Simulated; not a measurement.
# What PBE and PBE0 cost for C34H26S8Si2

C34H26S8Si2 has 70 atoms, and is taken here with a charge of +1 and with spin multiplicity 2. A run at the PBE0-D4/def2-SVP level (786 basis functions) needed 17 s, on one NVIDIA H100 GPU and 4 threads of an AMD EPYC 7R13 (Zen 3). Every run below took under a minute.

Neighbour distances: C–S 1.74 to 1.78 Å, Si–C 1.85 to 1.89 Å, C–C 1.24 to 1.44 Å, C–H 1.10 to 1.11 Å. Single points, computed with an electronic-structure code. Settings: def2-SVP (786 functions); unrestricted; no search from other starts; density fitting. Each one ran with one NVIDIA H100 GPU and 4 threads of an AMD EPYC 7R13 (Zen 3).

| Method | Energy (hartree) | Wall time | Notes |
| --- | --- | --- | --- |
| PBE-D4 | −5070.27573 | 9.5 s | started from an earlier run |
| PBE0-D4 | −5070.65726 | 17 s |  |

No cost ratio is given, since the runs differ in settings.

The PBE0-D4 run was launched with `dft run in.yaml --threads 4 --pin off --events-out ev --progress --plain --max-ram 66560MiB --backend cuda --devices 0, --max-vram 37GiB`.

Each time is the wall time of a single run on a shared host, where other jobs can slow it. Other jobs may have used the GPU too. The times of the program are those of a development build of December 2026. The results hold for the settings shown, and need not be converged.
